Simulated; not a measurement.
# How long does PBE0 take for C4H12B4?

C4H12B4 has 20 atoms, and is taken here as neutral and with spin multiplicity 3, which need not be its ground state. A run at the PBE0/def2-TZVP level (320 basis functions) took 14 s, on one NVIDIA H100 GPU and 2 threads of an AMD EPYC 7R13 (Zen 3). Every run below took under a minute.

Neighbour distances include: C–C 1.43 to 1.54 Å, B–C 1.54 to 1.74 Å, B–B 1.75 to 1.80 Å, C–H 1.10 to 1.11 Å. Single points, run with an electronic-structure code. Settings: def2-TZVP (320 functions); unrestricted; no search from other starts. Each run used one NVIDIA H100 GPU and 2 threads of an AMD EPYC 7R13 (Zen 3).

| Method | Energy (hartree) | Dipole (D) | Wall time | Notes |
| --- | --- | --- | --- | --- |
| PBE-D4 | −258.60080 | – | 17 s | started from an earlier run |
| r²SCAN-D4 | −258.81576 | – | 15 s | started from an earlier run |
| PBE0 | −258.63627 | 0.23 | 14 s | density fitting; also forces |

No ratio to PBE-D4 is drawn for r²SCAN-D4 or PBE0, because of different settings or a start from an earlier run. A busy host probably lengthened the runs of PBE-D4, r²SCAN-D4 and PBE0.

The PBE0 run was launched with `dft run in.yaml --threads 2 --pin off --events-out ev --progress --plain --max-ram 32768MiB --backend cuda --devices 0, --max-vram 18GiB`.

Times are wall-clock times, each measured once on a shared host, where other jobs can slow it. Other jobs may have used the GPU too. The times of the program are those of a development build of December 2026. Results belong to these settings; their convergence is not shown here.
